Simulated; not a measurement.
# What PBE and PBE0 cost for TiSiH3SCl3

TiSiH3SCl3 has 9 atoms, and is taken here as neutral and with spin multiplicity 3, which need not be its ground state. A run at the PBE0-D4/def2-TZVP level (248 basis functions) finished in 69 s, on 4 threads of an Arm Neoverse V2. Every run below took under five minutes.

Neighbour distances include: Ti–Cl 2.17 to 2.19 Å, Ti–S 2.25 Å, Ti–Si 3.31 Å, Si–S 2.18 Å. Single points, run with an electronic-structure code. Settings: def2-TZVP (248 functions); unrestricted; no search from other starts. Hardware for each run: 4 threads of an Arm Neoverse V2.

| Method | Energy (hartree) | Wall time | Notes |
| --- | --- | --- | --- |
| PBE-D4 | −2918.70603 | 12 s | started from an earlier run |
| r²SCAN-D4 | −2919.63383 | 44 s | started from an earlier run |
| PBE0-D4 | −2918.88597 | 69 s |  |

No ratio to PBE-D4 is drawn for r²SCAN-D4 or PBE0-D4, because of different settings or a start from an earlier run.

The PBE0-D4 run was launched with `dft run in.yaml --threads 4 --pin off --events-out ev --progress --plain --max-ram 4787MiB`.

Each time is the wall time of a single run on a shared host, where other jobs can slow it. The times of the program are those of a development build of December 2026. The results hold for the settings shown, and need not be converged.
